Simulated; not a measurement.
# How long does r²SCAN take for CH3SiSn?

CH3SiSn (SMILES C=[Si]=[SnH+]) has 6 atoms, and is taken here with a charge of +1 and with spin multiplicity 3, which need not be its ground state. A run at the r²SCAN-D4/def2-SVP level (73 basis functions) finished in 1.9 s, on 2 threads of an Arm Neoverse V2. Every run below took under ten seconds.

Neighbour distances: Sn–Si 2.76 Å, Si–C 1.84 Å, Sn–H 2.11 Å, C–H 1.08 to 1.09 Å. Single points, run with an electronic-structure code. Settings: unrestricted. Each one ran with 2 threads of an Arm Neoverse V2.

| Method | Basis | Energy (hartree) | Wall time | Notes |
| --- | --- | --- | --- | --- |
| r²SCAN-D4 | def2-SVP (73 functions) | −543.17109 | 1.9 s | no search from other starts; core potential |
| HF | STO-3G (44 functions) | −6287.68403 | 4.2 s |  |

No cost ratio is given, since the runs differ in settings. ⟨S²⟩ of the unrestricted determinant reaches 2.81, against 2.00 for a pure spin state.

The r²SCAN-D4/def2-SVP run was launched with `dft run input.yaml --threads 2 --pin off --max-ram 4350MiB --events-out events.jsonl --progress --plain --runs-dir runs`.

Each time is the wall time of a single run on a shared host, where other jobs can slow it. The program was a development build of December 2026, and later builds may differ in speed. Unless noted, its times include a search for a lower state from other starts. The results hold for the settings shown, and need not be converged.
